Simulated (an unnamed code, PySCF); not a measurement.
# The cost of calculations on Si8H8

Si8H8 has 16 atoms, and is taken here as neutral and with spin multiplicity 1. A run at the CCSD(T)/def2-SVP level (184 basis functions) needed 37 s in the unnamed code, on 4 threads of an Arm Neoverse V1, building on an earlier run.

Neighbour distances: Si–Si 2.40 Å, Si–H 1.51 Å. Single points, run with the unnamed code. Settings: no search from other starts. Each run used 4 threads of an Arm Neoverse V1.

| Method | Basis | Energy (hartree) | Correlation energy (hartree) | HOMO–LUMO gap (eV) | Wall time | Notes |
| --- | --- | --- | --- | --- | --- | --- |
| PBE-D4 | def2-TZVP (344 functions) | −2319.68069 | – | 2.60 | 8.0 s | started from an earlier run |
| r²SCAN-D4 | def2-TZVP (344 functions) | −2320.62430 | – | 2.89 | 16 s | started from an earlier run |
| HF | STO-3G (80 functions) | −2289.49085 | – | 13.49 | 0.50 s |  |
| CAM-B3LYP-D4 | def2-TZVP (344 functions) | −2320.84627 | – | 6.41 | 21 s | started from an earlier run |
| r²SCAN0-D4 | def2-TZVP (344 functions) | −2320.59501 | – | 4.31 | 23 s | started from an earlier run |
| r²SCANh-D4 | def2-TZVP (344 functions) | −2320.61185 | – | 3.46 | 24 s | started from an earlier run |
| MP2 | def2-TZVP (344 functions) | −2317.03778 | −0.90068 | – | 14 s | 40 frozen orbitals; started from an earlier run |
| RPA@PBE | def2-TZVP (344 functions) | −2317.67667 | −1.66842 | – | 18 s | 40 frozen orbitals; started from an earlier run |
| CCSD(T) | def2-SVP (184 functions) | −2316.22514 | −0.88370 | – | 37 s | 40 frozen orbitals; started from an earlier run |

No ratio to PBE-D4/def2-TZVP is drawn for the higher levels, because of different settings or a start from an earlier run.

Another geometry was used too. Neighbour distances: Si–Si 2.39 Å, Si–H 1.50 Å. NMR calculations, computed with PySCF 2.14.0 (with in-house routines). Settings: pcSseg-1 (232 functions); density fitting. Hardware for each run: 1 thread of an Arm Neoverse V2.

| Method | Mean H shielding (ppm) | HOMO–LUMO gap (eV) | Notes |
| --- | --- | --- | --- |
| KT2 | 24.77 | 3.07 |  |
| PBE0 | 25.24 | 4.61 | also field gradients, a triplet excitation and fields on a grid |

The CCSD(T)/def2-SVP run was launched with `dft run in.yaml --threads 4 --pin off --events-out ev --progress --plain --max-ram 4787MiB`.

Each time is the wall time of a single run on a shared host, where other jobs can slow it. The times of the unnamed code are those of a development build of December 2026. Results belong to these settings; their convergence is not shown here.
